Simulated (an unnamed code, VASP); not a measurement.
# SrPd3Se4: PBEsol and r²SCAN

The system is a crystal of composition SrPd3Se4. A relaxation of cell and atoms at the r²SCAN+rVV10 level (8 atoms, 4×4×6 k mesh) finished in 1.7 min in the unnamed code, on 4 threads of an Arm Neoverse V1.

Starting cell: 8 atoms, space group Cmmm, edges of 6.582, 6.582 and 3.939 Å, angles of 90°, 90° and 110.1°, 20.03 Å³ per atom. Relaxation of cell and atoms, computed with the unnamed code. Settings: plane waves to 500 eV with PAW; a 4×4×6 k mesh; no spin polarisation. r²SCAN+rVV10 took 1.7 min on 4 threads of an Arm Neoverse V1. Result: relaxed volume 20.50 Å³/atom, no gap.

The cell is the same as at the start above. Single point with forces, stress and fields on a grid, computed with VASP 6.6.1. Settings: plane waves to 520 eV with PAW (Pd, Se, Sr_sv); a 4×4×6 k mesh; no spin polarisation; PBEsol. Result: no gap, pressure 0.2 GPa, largest force 0.019 eV/Å.

The r²SCAN+rVV10 run was launched with `dft run input.yaml --threads 4 --pin off --max-ram 4608MiB --backend cpu --events-out ev --progress --plain --runs-dir out`.

Times are wall-clock times, each measured once on a host shared with other jobs, which makes it rough. The times of the unnamed code are those of a development build of December 2026. The results hold for the settings shown, and need not be converged.
